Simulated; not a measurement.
# Timings for CH5AlBCaCl: HF and r²SCAN

CH5AlBCaCl has 10 atoms, and is taken here as neutral and with spin multiplicity 1. A run at the r²SCAN-D4/def2-SVP level (113 basis functions) finished in 3.3 s, on 2 threads of an Arm Neoverse V1.

Neighbour distances include: Ca–Al 2.66 Å, Al–Cl 2.06 Å, Al–C 2.08 Å, B–C 1.51 Å. Single points, run with an electronic-structure code. Each run used 2 threads of an Arm Neoverse V1.

| Method | Basis | Energy (hartree) | Wall time | Notes |
| --- | --- | --- | --- | --- |
| r²SCAN-D4 | def2-SVP (113 functions) | −1445.69463 | 3.3 s | no search from other starts |
| HF | STO-3G (46 functions) | −1428.30904 | 0.24 s |  |

No cost ratio is given, since the runs differ in settings.

The r²SCAN-D4/def2-SVP run was launched with `dft run input.yaml --threads 2 --pin off --max-ram 4350MiB --events-out events.jsonl --progress --plain --runs-dir runs`.

Each time is the wall time of a single run on a shared host, where other jobs can slow it. The program was a development build of December 2026, and later builds may differ in speed. Unless noted, its times include a search for a lower state from other starts. The results hold for the settings shown, and need not be converged.
